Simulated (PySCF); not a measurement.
# C5H6F2O at 2 levels of theory: results, times and hardware

C5H6F2O (SMILES FC(F)C1C=CCO1) has 14 atoms, and is taken here as neutral and with spin multiplicity 1. A TDDFT calculation at the PBE0/def2-SVPD level (217 basis functions) needed 55 s in PySCF, on 1 thread of an Arm Neoverse N1. Every run below took under a minute.

Neighbour distances: C–F 1.35 Å, C–O 1.41 to 1.42 Å, C–C 1.32 to 1.54 Å, C–H 1.07 to 1.10 Å. TDDFT calculations with polarisability, run with PySCF 2.14.0 (with in-house routines). Settings: density fitting. Each run used 1 thread of an Arm Neoverse N1.
- revPBE (6-311G**, 180 functions; 1 singlet and 2 triplets; Tamm–Dancoff; continuum solvent, methanol): 26 s; lowest singlet excitation 5.19 eV, HOMO–LUMO gap 4.91 eV
- PBE0 (def2-SVPD, 217 functions; 6 singlets and 2 triplets): 55 s; lowest singlet excitation 6.15 eV, HOMO–LUMO gap 7.20 eV

No ratio is drawn from the two times, since the runs differ in settings.

Times are wall-clock times, each measured once on a host shared with other jobs, which makes it rough. Results belong to these settings; their convergence is not shown here.
